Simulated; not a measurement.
# GeSi2H6 at 2 levels of theory: results, times and hardware

GeSi2H6 has 9 atoms, and is taken here with a charge of +1 and with spin multiplicity 2. A run at the r²SCAN-D4/def2-SVP level (98 basis functions) finished in 4.2 s, on 2 threads of an Arm Neoverse V2.

Neighbour distances: Ge–Si 2.39 Å, Ge–H 1.64 Å, Si–H 1.46 to 1.51 Å. No bond of normal length joins GeSiH2 and SiH4, which come within 2.72 Å. Single points, computed with an electronic-structure code. Settings: unrestricted. Hardware for each run: 2 threads of an Arm Neoverse V2.
- r²SCAN-D4 (def2-SVP, 98 functions; no search from other starts): 4.2 s; energy −2658.67675 hartree
- HF (STO-3G, 42 functions): 1.4 s; energy −2626.11468 hartree

No ratio is drawn from the two times, since the runs differ in settings.

The r²SCAN-D4/def2-SVP run was launched with `dft run input.yaml --threads 2 --pin off --max-ram 4350MiB --events-out events.jsonl --progress --plain --runs-dir runs`.

Times are wall-clock times, each measured once on a host shared with other jobs, which makes it rough. The times of the program are those of a development build of December 2026. Unless noted, its times include a search for a lower state from other starts. Results belong to these settings; their convergence is not shown here.
